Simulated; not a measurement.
# C3H3CuN4 at 9 levels of theory: results, times and hardware

C3H3CuN4 has 11 atoms, and is taken here with a charge of −1 and with spin multiplicity 2. A run at the RPA@PBE/def2-TZVPD level (334 basis functions) needed 32 s, on 4 threads of an Arm Neoverse V2, building on an earlier run. Every run below took under a minute.

Neighbour distances: Cu–N 2.16 Å, Cu–C 1.95 to 1.96 Å, C–N 1.17 Å, N–H 1.02 Å. Single points, computed with an electronic-structure code. Settings: unrestricted; no search from other starts. Hardware for each run: 4 threads of an Arm Neoverse V2.

| Method | Basis | Energy (hartree) | Correlation energy (hartree) | Wall time | Notes |
| --- | --- | --- | --- | --- | --- |
| PBE-D4 | def2-TZVPD (334 functions) | −1975.23416 | – | 13 s | started from an earlier run; also forces |
| revPBE-D4 | def2-TZVPD (334 functions) | −1975.70297 | – | 11 s | started from an earlier run |
| r²SCAN-D4 | def2-TZVPD (334 functions) | −1975.66937 | – | 25 s | started from an earlier run |
| HF | 6-31G (96 functions) | −1971.77557 | – | 4.5 s |  |
| B3LYP-D4 | 6-31G (96 functions) | −1975.39809 | – | 4.6 s |  |
| PBE0-D4 | def2-TZVPD (334 functions) | −1975.21674 | – | 28 s | started from an earlier run |
| r²SCANh-D4 | def2-TZVPD (334 functions) | −1975.62035 | – | 43 s | started from an earlier run |
| MP2 | def2-TZVPD (334 functions) | −1973.93220 | −1.61712 | 33 s | 16 frozen orbitals; started from an earlier run |
| RPA@PBE | def2-TZVPD (334 functions) | −1974.62527 | −2.50096 | 32 s | 16 frozen orbitals; started from an earlier run |

On like hardware and at like settings, B3LYP-D4/6-31G took about as long as HF/6-31G. No ratio to HF/6-31G is drawn for the other higher levels, since the runs differ in settings.

The RPA@PBE/def2-TZVPD run was launched with `dft run in.yaml --threads 4 --pin off --events-out ev --progress --plain --max-ram 4787MiB`.

Each time is the wall time of a single run on a shared host, where other jobs can slow it. The program was a development build of December 2026, and later builds may differ in speed. Results belong to these settings; their convergence is not shown here.
